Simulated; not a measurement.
# How long does HSE06 take for W32CuS64?

The system is a supercell of composition W32CuS64 with a charge of +1 per cell. A run at the HSE06 level (97 atoms, 1×1×1 shifted k mesh) finished in 24 s, on one NVIDIA H100 GPU and 4 threads of an AMD EPYC 7R13 (Zen 3). Every run below took under a minute.

Cell: 97 atoms, edges of 12.508, 12.508 and 12.165 Å, angles of 90°, 90° and 120°, 16.99 Å³ per atom. Single points with forces, run with an electronic-structure code. Settings: a 1×1×1 shifted k mesh; no spin polarisation. Each one ran with one NVIDIA H100 GPU and 4 threads of an AMD EPYC 7R13 (Zen 3).

| Method | Basis | Gap (eV) | Largest force (eV/Å) | Wall time |
| --- | --- | --- | --- | --- |
| r²SCAN | PAW (an earlier set), 500 eV | 1.44 | 0.298 | 3.1 s |
| HSE06 | PAW (an earlier set), 420 eV | 1.91 | 0.569 | 24 s |

No ratio is drawn from the two times, since the runs differ in settings.

Times are wall-clock times, each measured once on a shared host, where other jobs can slow it. Other jobs may have used the GPU too. The program was a development build of December 2026, and later builds may differ in speed. Gaps lie between the cell's highest filled and lowest empty level on the k mesh. Results belong to these settings; their convergence is not shown here.
